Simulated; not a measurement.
# WH7Cl at 2 levels of theory: results, times and hardware

WH7Cl has 9 atoms, and is taken here as neutral and with spin multiplicity 1. A geometry optimisation at the B3LYP/def2-SVP level (85 basis functions) took 47 s, on 1 thread of an Arm Neoverse V1. Every run below took under a minute.

Neighbour distances at the start: W–H 1.68 to 1.73 Å, Cl–H 1.34 Å. No bond of normal length joins WH6 and HCl, which come within 1.86 Å. Geometry optimisation, run with an electronic-structure code. Settings: def2-SVP (85 functions); core potential. B3LYP took 47 s on 1 thread of an Arm Neoverse V1. Result: energy −531.26880 hartree, dipole 1.19 D.

Neighbour distances at the start: W–H 1.68 to 1.73 Å, Cl–H 1.34 Å. No bond of normal length joins WH6 and HCl, which come within 1.86 Å. Geometry optimisation, computed with an electronic-structure code. Settings: def2-SVP (85 functions); core potential. PBE-D4 took 14 s on 1 thread of an Intel Xeon Platinum 8488C (Sapphire Rapids). Result: energy −531.06383 hartree, dipole 1.34 D.

The B3LYP run was launched with `dft run input.yaml --threads 1 --pin off --max-ram 2048MiB --backend cpu --events-out ev --progress --plain --runs-dir out`.

Each time is the wall time of a single run on a host shared with other jobs, which makes it rough. The times of the program are those of a development build of December 2026. Unless noted, its times include a search for a lower state from other starts. The results hold for the settings shown, and need not be converged.
